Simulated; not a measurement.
How long does PBE0 take for Ge4N6H10?

Ge4N6H10 has 20 atoms, and is taken here as neutral and with spin multiplicity 3, which need not be its ground state. A run at the PBE0-D4/def2-SVP level (262 basis functions) took 1.8 min, on 4 threads of an Arm Neoverse V1.

Neighbour distances: Ge–N 1.86 to 1.88 Å, Ge–H 1.55 Å, N–H 1.03 Å. Single points, computed with an electronic-structure code. Settings: def2-SVP (262 functions); unrestricted; no search from other starts. Each run used 4 threads of an Arm Neoverse V1.

Method     Energy (hartree)  Wall time  Notes
PBE-D4     −8639.60767       72 s       started from an earlier run
r²SCAN-D4  −8641.03144       2.3 min    started from an earlier run
PBE0-D4    −8639.81873       1.8 min

No ratio to PBE-D4 is drawn for r²SCAN-D4 or PBE0-D4, because of different settings or a start from an earlier run.

The PBE0-D4 run was launched with:
    dft run in.yaml --threads 4 --pin off --events-out ev --progress --plain --max-ram 6963MiB

Each time is the wall time of a single run on a shared host, where other jobs can slow it. The program was a development build of December 2026, and later builds may differ in speed. Results belong to these settings; their convergence is not shown here.
